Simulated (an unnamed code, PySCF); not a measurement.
How long does CCSD(T) take for C3H9BO?

C3H9BO (SMILES BCCOC) has 14 atoms, and is taken here as neutral and with spin multiplicity 1. A run at the CCSD(T)/def2-TZVPP level (281 basis functions) took 2.0 min in the unnamed code, on 4 threads of an Intel Xeon at 2.6 GHz.

Neighbour distances include: C–O 1.40 to 1.41 Å, C–C 1.51 Å, B–C 1.55 Å, C–H 1.09 to 1.10 Å. Single points, computed with the unnamed code. Each one ran with 4 threads of an Intel Xeon at 2.6 GHz.

Method     Basis                       Energy (hartree)  Correlation energy (hartree)  HOMO–LUMO gap (eV)  Dipole (D)  Wall time  Notes
LDA        def2-TZVPP (281 functions)  −217.87499        –                             3.29                –           1.3 s
BLYP-D4    def2-TZVPP (281 functions)  −219.76716        –                             3.53                –           1.9 s
B97M-V     def2-TZVPP (281 functions)  −219.84063        –                             4.25                –           6.5 s
r²SCAN-D4  def2-TZVPP (281 functions)  −219.71792        –                             4.19                0.82        3.6 s      also forces
HSE06-D4   def2-TZVPP (281 functions)  −219.57543        –                             5.26                –           2.7 s
LC-ωPBE    def2-TZVPP (281 functions)  −219.71421        –                             11.13               –           2.3 s
PBE0-D4    def2-TZVPP (281 functions)  −219.58910        –                             6.05                –           2.3 s
B2PLYP     def2-TZVPP (281 functions)  −219.65709        –                             –                   –           4.9 s      5 frozen orbitals
MP2        def2-QZVPP (555 functions)  −219.36985        −0.91983                      –                   –           22 s       5 frozen orbitals
RPA@PBE    def2-TZVPP (281 functions)  −219.84028        −1.45218                      –                   –           4.8 s      5 frozen orbitals
CCSD(T)    def2-TZVPP (281 functions)  −219.38646        −0.94708                      –                   –           2.0 min    5 frozen orbitals

At the same numerical settings on the same kind of machine, B2PLYP/def2-TZVPP took about 3.7 times as long as LDA/def2-TZVPP, RPA@PBE/def2-TZVPP about 3.7 times and CCSD(T)/def2-TZVPP about 92 times. No ratio to LDA/def2-TZVPP is drawn for r²SCAN-D4/def2-TZVPP or MP2/def2-QZVPP, since the runs differ in settings.

Another geometry was used too. Neighbour distances include: C–O 1.39 to 1.40 Å, C–C 1.51 Å, B–C 1.55 Å, C–H 1.10 to 1.11 Å. NMR calculations, run with PySCF 2.14.0 (with in-house routines). Settings: pcSseg-1 (130 functions); density fitting. Each run used 1 thread of an Arm Neoverse N1.

Method  Mean C shielding (ppm)  Mean H shielding (ppm)  HOMO–LUMO gap (eV)
PBE     120.2                   26.99                   3.39
B3LYP   121.0                   27.36                   5.52

The CCSD(T)/def2-TZVPP run was launched with:
    dft run in.yaml --threads 4 --pin off --events-out ev --progress --plain --max-ram 10444MiB

Times are wall-clock times, each measured once on a shared host, where other jobs can slow it. The unnamed code was a development build of December 2026, and later builds may differ in speed. Unless noted, its times include a search for a lower state from other starts. The results hold for the settings shown, and need not be converged.
